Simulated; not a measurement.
The cost of calculations on MgSi2NH7

MgSi2NH7 has 11 atoms, and is taken here as neutral and with spin multiplicity 1. A run at the r²SCAN-D4/def2-SVP level (103 basis functions) finished in 2.3 s, on 2 threads of an Arm Neoverse V2. Every run below took under ten seconds.

Neighbour distances include: Mg–Si 3.03 Å, Si–N 1.71 Å, Mg–N 1.94 Å, Si–H 1.47 to 1.52 Å. Single points, run with an electronic-structure code. Hardware for each run: 2 threads of an Arm Neoverse V2.

Method     Basis                     Energy (hartree)  HOMO–LUMO gap (eV)  Wall time  Notes
r²SCAN-D4  def2-SVP (103 functions)  −837.64654        4.58                2.3 s      no search from other starts
HF         STO-3G (39 functions)     −826.16250        –                   0.16 s

No cost ratio is given, since the runs differ in settings.

The r²SCAN-D4/def2-SVP run was launched with:
    dft run input.yaml --threads 2 --pin off --max-ram 5220MiB --events-out events.jsonl --progress --plain --runs-dir runs

Each time is the wall time of a single run on a host shared with other jobs, which makes it rough. The times of the program are those of a development build of December 2026. Unless noted, its times include a search for a lower state from other starts. The results hold for the settings shown, and need not be converged.
